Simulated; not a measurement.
# The cost of calculations on HTe

HTe has 2 atoms, and is taken here with a charge of +1 and with spin multiplicity 3, which need not be its ground state. A run at the CCSD(T)/def2-QZVPP level (112 basis functions) needed 6.0 s, on 1 thread of an Arm Neoverse V1.

Neighbour distances: Te–H 1.67 Å. Single points, run with an electronic-structure code. Settings: def2-QZVPP (112 functions); core potential. Each run used 1 thread of an Arm Neoverse V1.

| Method | Energy (hartree) | Correlation energy (hartree) | Wall time | Notes |
| --- | --- | --- | --- | --- |
| BLYP | −268.22076 | – | 1.9 s | unrestricted |
| PBE | −268.25935 | – | 1.7 s | unrestricted |
| B97M-V | −268.26242 | – | 7.0 s | unrestricted |
| r²SCAN | −268.37464 | – | 3.8 s | unrestricted |
| HF | −267.28743 | – | 0.78 s | unrestricted |
| B3LYP | −268.35885 | – | 2.1 s | unrestricted |
| PBE0 | −268.27936 | – | 2.0 s | unrestricted |
| ωB97M-V | −268.23835 | – | 6.0 s | unrestricted |
| B2PLYP | −267.99726 | – | 3.5 s | 9 frozen orbitals; unrestricted |
| CCSD(T) | −267.40560 | −0.12455 | 6.0 s | 9 frozen orbitals; restricted open-shell |

No ratio to PBE is drawn for the higher levels, because of different settings or searches for a lower state.

The CCSD(T) run was launched with `dft run in.yaml --threads 1 --pin off --events-out ev --progress --plain --max-ram 2393MiB`.

Each time is the wall time of a single run on a shared host, where other jobs can slow it. The times of the program are those of a development build of December 2026. Unless noted, its times include a search for a lower state from other starts. Results belong to these settings; their convergence is not shown here.
